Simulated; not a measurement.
# How long does CCSD(T) take for BSiH2F?

BSiH2F has 5 atoms, and is taken here as neutral and with spin multiplicity 1. A run at the CCSD(T)/def2-TZVPP level (132 basis functions) took 2.4 s, on 2 threads of an AMD EPYC 9R45 (Zen 5). Every run below took under ten seconds.

Neighbour distances: B–Si 1.83 Å, B–F 1.31 Å, Si–H 1.67 Å, B–H 1.40 Å. Single points, computed with an electronic-structure code. Settings: def2-TZVPP (132 functions). Hardware for each run: 2 threads of an AMD EPYC 9R45 (Zen 5).
- PBE-D4: 0.40 s; energy −415.14288 hartree
- r²SCAN-D4: 0.65 s; energy −415.33733 hartree
- B3LYP-D4: 0.50 s; energy −415.45178 hartree
- PBE0-D4: 0.40 s; energy −415.17077 hartree, HOMO–LUMO gap 5.94 eV
- ωB97M-V: 1.4 s; energy −415.36393 hartree
- CCSD(T) (7 frozen orbitals): 2.4 s; energy −414.75335 hartree, correlation energy −0.51340 hartree

With matching settings and hardware, CCSD(T) took about 1.7 times as long as ωB97M-V.

The CCSD(T) run was launched with `dft run in.yaml --threads 2 --pin off --events-out ev --progress --plain --max-ram 4352MiB`.

Times are wall-clock times, each measured once on a shared host, where other jobs can slow it. The program was a development build of December 2026, and later builds may differ in speed. Unless noted, its times include a search for a lower state from other starts. The results hold for the settings shown, and need not be converged.
